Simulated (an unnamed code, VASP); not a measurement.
# The cost of calculations on KLuB2O6

The system is a crystal of composition KLuB2O6. A run at the r²SCAN level (10 atoms, 5×5×5 k mesh) needed 25 min in VASP, with 1 MPI rank on an Intel Xeon.

Cell: 10 atoms, space group R-3, edges of 5.148, 5.148 and 6.339 Å, angles of 66°, 90° and 60°, 12.85 Å³ per atom. Single points with forces and stress, run with VASP 6.6.1. Settings: a 5×5×5 k mesh; no spin polarisation. Each run used 1 MPI rank on an Intel Xeon.
- PBE (plane waves to 600 eV with PAW (B, K_sv, Lu, O)): 11 min; no gap, pressure 16.5 GPa, largest force 5.262 eV/Å
- r²SCAN (plane waves to 660 eV with PAW (B, K_sv, Lu, O)): 25 min; no gap, pressure 13.4 GPa, largest force 5.529 eV/Å

No ratio is drawn from the two times, since the runs differ in settings. The forces show that the atoms are well away from equilibrium. The time of r²SCAN includes a first step with PBE, which took 13 min.

The starting cell is the same as above. Relaxation of the atoms, run with the unnamed code. Further output: DOS, Bader charges, populations and fields on a grid. Settings: plane waves to 500 eV with PAW; a 5×5×5 k mesh; no spin polarisation; started from an earlier run. r²SCAN result: gap 0.03 eV.

Each step of the r²SCAN (VASP) run was launched with `mpirun -np 1 vasp_std > vasp.out`.

Each time is the wall time of a single run on a host shared with other jobs, which makes it rough. The unnamed code was a development build of December 2026. Gaps are read on the k mesh, which can miss the band edges. Results belong to these settings; their convergence is not shown here.
